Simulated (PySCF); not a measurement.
The cost of calculations on DyH2

DyH2 has 3 atoms, and is taken here as neutral and with spin multiplicity 1. A run at the CAM-B3LYP level (41 basis functions) took 0.80 s in PySCF, on 2 threads of an Arm Neoverse V2, building on an earlier run.

Neighbour distances: Dy–H 2.15 Å. Single points with forces, computed with PySCF 2.14.0. Settings: Dy lcecp-0-SVP with ECP56, H def2-SVP (41 functions); density fitting; 10 f electrons in the core, outside the multiplicity; started from an earlier run. Each run used 2 threads of an Arm Neoverse V2.

Method     Energy (hartree)  HOMO–LUMO gap (eV)  Dipole (D)  Wall time
r²SCAN     −32.05948         2.84                6.37        0.90 s
CAM-B3LYP  −32.01951         5.67                6.50        0.80 s

No ratio is drawn from the two times, because of a start from an earlier run.

The CAM-B3LYP run was launched with:
    OMP_NUM_THREADS=2 python run.py

Each time is the wall time of a single run on a shared host, where other jobs can slow it. Results belong to these settings; their convergence is not shown here.
